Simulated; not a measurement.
# What PBE and HSE06 cost for In3AlN4

The system is a crystal of composition In3AlN4. A run at the HSE06 level (8 atoms, 6×6×2 k mesh) needed 1.7 min, on one NVIDIA H100 GPU and 2 threads of an AMD EPYC 7R13 (Zen 3).

Cell: 8 atoms, space group P3m1, edges of 3.430, 3.430 and 11.209 Å, angles of 90°, 90° and 120°, 14.27 Å³ per atom. Single points with forces, stress and bands on a path, run with an electronic-structure code. Settings: no spin polarisation.

| Method | Basis | k mesh | Gap (eV) | Pressure (GPa) | Largest force (eV/Å) | Wall time | Hardware |
| --- | --- | --- | --- | --- | --- | --- | --- |
| PBE | PAW, 420 eV | 12×12×2 | 0.28 | 4.0 | 0.153 | 12 s | 2 threads, AMD EPYC 7R13 (Zen 3) |
| r²SCAN | PAW, 500 eV | 12×12×2 | 0.59 | 0.0 | 0.004 | 17 s | 2 threads, AMD EPYC 7R13 (Zen 3) |
| HSE06 | PAW, 420 eV | 6×6×2 | 1.26 | −1.2 | 0.133 | 1.7 min | 1 × NVIDIA H100 + 2 threads, AMD EPYC 7R13 (Zen 3) |
| PBE0 | PAW, 420 eV | 6×6×2 | 1.90 | −1.4 | 0.143 | 48 s | 1 × NVIDIA H100 + 2 threads, AMD EPYC 7R13 (Zen 3) |

No ratio to PBE is drawn for r²SCAN, HSE06 or PBE0, since the runs differ in hardware or settings.

Starting cell: 8 atoms, space group P3m1, edges of 3.461, 3.461 and 11.311 Å, angles of 90°, 90° and 120°, 14.67 Å³ per atom. Relaxation of cell and atoms, run with an electronic-structure code. Further output: fields on a grid. Settings: plane waves to 500 eV with PAW; a 12×12×2 k mesh; no spin polarisation. r²SCAN took 68 s on 2 threads of an AMD EPYC 7R13 (Zen 3). Result: relaxed volume 14.27 Å³/atom, gap 0.59 eV.

The r²SCAN (relaxation) run was launched with `dft run input.yaml --threads 2 --pin off --max-ram 29491MiB --backend cpu --events-out ev --progress --plain --runs-dir out`.

Each time is the wall time of a single run on a host shared with other jobs, which makes it rough. Other jobs may have used the GPU too. The program was a development build of December 2026, and later builds may differ in speed. Gaps are read on the k mesh, which can miss the band edges. Results belong to these settings; their convergence is not shown here.
